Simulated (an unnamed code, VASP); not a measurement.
# The cost of calculations on NaTaCl6

The system is a crystal of composition NaTaCl6. A relaxation of cell and atoms at the r²SCAN+rVV10 level (8 atoms, 4×4×4 k mesh) finished in 78 min in VASP, with 1 MPI rank on an Intel Xeon.

Starting cell: 8 atoms, space group Fm-3m, edges of 7.298 Å, angles of 60°, 34.36 Å³ per atom. Relaxation of cell and atoms, computed with VASP 6.6.1. Settings: plane waves to 550 eV with PAW (Cl, Na_pv, Ta_pv); a 4×4×4 k mesh; no spin polarisation. r²SCAN+rVV10 took 78 min with 1 MPI rank on an Intel Xeon. Result: relaxed volume 33.16 Å³/atom, gap 3.06 eV.

The time of r²SCAN+rVV10 includes a first relaxation with PBE, which took 8.8 min.

Starting cell: 8 atoms, space group P1, edges of 7.330, 7.362 and 7.255 Å, angles of 59.9°, 59.4° and 59.9°, 34.40 Å³ per atom. Relaxation of cell and atoms, run with the unnamed code. Settings: plane waves to 420 eV with PAW; a 4×4×4 k mesh; no spin polarisation; PBEsol. Result: relaxed volume 26.34 Å³/atom, gap 2.83 eV.

Each step of the r²SCAN+rVV10 run was launched with `mpirun -np 1 vasp_std > vasp.out`.

Times are wall-clock times, each measured once on a host shared with other jobs, which makes it rough. Gaps are read on the k mesh, which can miss the band edges. The results hold for the settings shown, and need not be converged.
